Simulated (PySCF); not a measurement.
# The cost of calculations on C5H4O2

C5H4O2 (SMILES O=CC1=CCC1=O) has 11 atoms, and is taken here as neutral and with spin multiplicity 1. A TDDFT calculation at the PBE0/def2-SVPD level (178 basis functions) took 17 s in PySCF, on 1 thread of an Arm Neoverse V2. Every run below took under a minute.

Neighbour distances: C–O 1.19 to 1.20 Å, C–C 1.35 to 1.55 Å, C–H 1.07 to 1.11 Å. TDDFT calculations with polarisability, computed with PySCF 2.14.0 (with in-house routines). Settings: density fitting. Each one ran with 1 thread of an Arm Neoverse V2.

| Method | Basis | Lowest singlet excitation (eV) | HOMO–LUMO gap (eV) | Wall time | Notes |
| --- | --- | --- | --- | --- | --- |
| revPBE | STO-3G (39 functions) | 2.13 | 1.97 | 3.9 s | 1 singlet and 5 triplets; Tamm–Dancoff |
| PBE0 | def2-SVPD (178 functions) | 3.04 | 4.74 | 17 s | 6 singlets and 2 triplets |

No cost ratio is given, since the runs differ in settings.

Each time is the wall time of a single run on a host shared with other jobs, which makes it rough. Results belong to these settings; their convergence is not shown here.
